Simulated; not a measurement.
C2H2O2: results and run times by method

C2H2O2 has 6 atoms, and is taken here with a charge of +1 and with spin multiplicity 2. A run at the CCSD(T)/def2-TZVPP level (152 basis functions) took 85 s, on 2 threads of an Arm Neoverse V2. Every run below took under five minutes.

Neighbour distances: C–O 1.23 to 1.31 Å, C–C 1.39 Å, O–H 0.97 Å, C–H 1.10 Å. Single points, run with an electronic-structure code. Settings: unrestricted. Each run used 2 threads of an Arm Neoverse V2.

Method     Basis                       Energy (hartree)  Correlation energy (hartree)  Wall time  Notes
PBE-D4     def2-TZVPP (152 functions)  −227.23265        –                             2.2 s
r²SCAN-D4  def2-TZVPP (152 functions)  −227.36052        –                             4.9 s
B3LYP-D4   def2-TZVPP (152 functions)  −227.47225        –                             3.1 s
PBE0-D4    def2-TZVPP (152 functions)  −227.21814        –                             3.0 s
ωB97M-V    def2-TZVPP (152 functions)  −227.39397        –                             11 s
B2PLYP     def2-TZVPP (152 functions)  −227.30817        –                             9.5 s      4 frozen orbitals
MP2        def2-QZVPP (288 functions)  −227.01537        −0.72823                      57 s       4 frozen orbitals
RPA@HF     def2-SVPD (102 functions)   −226.65736        −0.64367                      5.0 s      no frozen orbitals; density fitting
CCSD(T)    def2-TZVPP (152 functions)  −227.04050        −0.76319                      85 s       4 frozen orbitals

No ratio to PBE-D4/def2-TZVPP is drawn for the higher levels, because of different settings or searches for a lower state. ⟨S²⟩ of the unrestricted determinant reaches 1.48, against 0.75 for a pure spin state. The T1 diagnostic reaches 0.075, so coupled cluster is less dependable here than usual.

The CCSD(T)/def2-TZVPP run was launched with:
    dft run in.yaml --threads 2 --pin off --events-out ev --progress --plain --max-ram 4352MiB

Each time is the wall time of a single run on a shared host, where other jobs can slow it. The times of the program are those of a development build of December 2026. Unless noted, its times include a search for a lower state from other starts. Results belong to these settings; their convergence is not shown here.
